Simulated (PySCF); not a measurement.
# C2HO3Re: results and run times by method

C2HO3Re has 7 atoms, and is taken here with a charge of −1 and with spin multiplicity 2. A run at the B3LYP-D3(BJ)/ma-def2-SVP level (131 basis functions) took 83 s in PySCF, on 1 thread of an Arm Neoverse V1. Every run below took under five minutes.

Neighbour distances: Re–O 1.72 Å, Re–C 2.01 Å, C–C 1.23 Å, C–H 1.08 Å. Single points, run with PySCF 2.14.0 (with in-house routines). Settings: unrestricted; density fitting; core potential. Each run used 1 thread of an Arm Neoverse V1.

| Method | Basis | Energy (hartree) | Wall time |
| --- | --- | --- | --- |
| B3LYP-D3(BJ) | ma-def2-SVP (131 functions) | −380.68629 | 83 s |
| BHandHLYP | def2-SVP (107 functions) | −380.26911 | 43 s |

No cost ratio is given, since the runs differ in settings. The highest filled level lies above zero in at least one run, where the extra charge is then held only by the finite basis.

Times are wall-clock times, each measured once on a shared host, where other jobs can slow it. The results hold for the settings shown, and need not be converged.
